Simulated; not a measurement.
# What HF and r²SCAN cost for C2H6BeFSi

C2H6BeFSi (SMILES [BeH][Si+](F)CC) has 11 atoms, and is taken here with a charge of +1 and with spin multiplicity 1. A run at the r²SCAN-D4/def2-SVP level (99 basis functions) took 0.76 s, on 2 threads of an Intel Xeon 6975P-C (Granite Rapids). Every run below took under ten seconds.

Neighbour distances include: Si–F 1.60 Å, Si–C 1.89 Å, Be–Si 2.20 Å, C–C 1.54 Å. Single points, run with an electronic-structure code. Each one ran with 2 threads of an Intel Xeon 6975P-C (Granite Rapids).

| Method | Basis | Energy (hartree) | Wall time | Notes |
| --- | --- | --- | --- | --- |
| r²SCAN-D4 | def2-SVP (99 functions) | −483.25273 | 0.76 s | no search from other starts |
| HF | STO-3G (35 functions) | −476.21380 | 0.10 s |  |

No ratio is drawn from the two times, since the runs differ in settings.

The r²SCAN-D4/def2-SVP run was launched with `dft run input.yaml --threads 2 --pin off --max-ram 4350MiB --events-out events.jsonl --progress --plain --runs-dir runs`.

Times are wall-clock times, each measured once on a host shared with other jobs, which makes it rough. The program was a development build of December 2026, and later builds may differ in speed. Unless noted, its times include a search for a lower state from other starts. The results hold for the settings shown, and need not be converged.
